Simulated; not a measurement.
# What PBE and CCSD(T) cost for CHGaNO

CHGaNO has 5 atoms, and is taken here as neutral and with spin multiplicity 2. A run at the CCSD(T)/def2-SVP level (79 basis functions) took 17 s, on 1 thread of an Arm Neoverse V2. Every run below took under a minute.

Neighbour distances: Ga–N 1.85 Å, C–O 1.17 Å, C–N 1.21 Å, Ga–H 1.59 Å. Single points, run with an electronic-structure code. Settings: def2-SVP (79 functions); unrestricted. Each run used 1 thread of an Arm Neoverse V2.

| Method | Energy (hartree) | Correlation energy (hartree) | Wall time | Notes |
| --- | --- | --- | --- | --- |
| PBE | −2092.68687 | – | 2.4 s |  |
| r²SCAN | −2093.06479 | – | 5.7 s |  |
| HF | −2090.64171 | – | 1.3 s |  |
| B3LYP | −2093.20599 | – | 3.6 s |  |
| PBE0-D4 | −2092.72017 | – | 3.6 s |  |
| ωB97M-V | −2093.00314 | – | 14 s |  |
| MP2 | −2091.29094 | −0.64922 | 1.4 s | 12 frozen orbitals |
| CCSD(T) | −2091.31295 | −0.67124 | 17 s | 12 frozen orbitals |

No ratio to PBE is drawn for the higher levels, because of different settings or searches for a lower state. MP2 gives 97 % of the correlation energy of CCSD(T).

The CCSD(T) run was launched with `dft run run.yaml --threads 1 --pin off --max-ram 3480MiB --events-out events.jsonl --progress --plain --runs-dir runs`.

Times are wall-clock times, each measured once on a shared host, where other jobs can slow it. The times of the program are those of a development build of December 2026. Unless noted, its times include a search for a lower state from other starts. Results belong to these settings; their convergence is not shown here.
